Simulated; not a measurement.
# What PBE and CCSD(T) cost for C2H3BrN

C2H3BrN (SMILES CC#N.[Br-]) has 7 atoms, and is taken here with a charge of −1 and with spin multiplicity 1. A run at the CCSD(T)/def2-TZVPPD level (219 basis functions) finished in 59 s, on 4 threads of an AMD EPYC 9R14 (Zen 4).

Neighbour distances: C–N 1.15 Å, C–C 1.45 Å, C–H 1.09 to 1.11 Å. No bond of normal length joins Br and C2H3N, which come within 2.49 Å. Single points, computed with an electronic-structure code. Each one ran with 4 threads of an AMD EPYC 9R14 (Zen 4).

| Method | Basis | Energy (hartree) | Correlation energy (hartree) | Wall time | Notes |
| --- | --- | --- | --- | --- | --- |
| BLYP-D4 | def2-TZVPPD (219 functions) | −2707.05562 | – | 1.2 s |  |
| PBE-D4 | def2-TZVPPD (219 functions) | −2706.51120 | – | 1.1 s |  |
| B97M-V | def2-TZVPPD (219 functions) | −2706.59271 | – | 3.9 s |  |
| r²SCAN-D4 | def2-TZVPPD (219 functions) | −2706.96915 | – | 1.9 s |  |
| HF | STO-3G (36 functions) | −2674.82409 | – | 0.10 s |  |
| B3LYP-D4 | def2-TZVPPD (219 functions) | −2707.10841 | – | 1.6 s |  |
| HSE06-D4 | def2-TZVPPD (219 functions) | −2706.60267 | – | 1.6 s |  |
| ωB97M-V | def2-TZVPPD (219 functions) | −2706.86802 | – | 3.7 s |  |
| B2PLYP | def2-TZVPPD (219 functions) | −2706.57456 | – | 2.9 s | 12 frozen orbitals |
| MP2 | def2-QZVPPD (386 functions) | −2705.69072 | −1.15602 | 10 s | 12 frozen orbitals |
| CCSD(T) | def2-TZVPPD (219 functions) | −2705.33993 | −0.85914 | 59 s | 12 frozen orbitals |

On like hardware and at like settings, ωB97M-V/def2-TZVPPD took about 3.5 times as long as PBE-D4/def2-TZVPPD, B2PLYP/def2-TZVPPD about 2.8 times and CCSD(T)/def2-TZVPPD about 56 times. No ratio to PBE-D4/def2-TZVPPD is drawn for MP2/def2-QZVPPD, since the runs differ in settings.

The CCSD(T)/def2-TZVPPD run was launched with `dft run in.yaml --threads 4 --pin off --events-out ev --progress --plain --max-ram 9574MiB`.

Times are wall-clock times, each measured once on a host shared with other jobs, which makes it rough. The times of the program are those of a development build of December 2026. Unless noted, its times include a search for a lower state from other starts. Results belong to these settings; their convergence is not shown here.
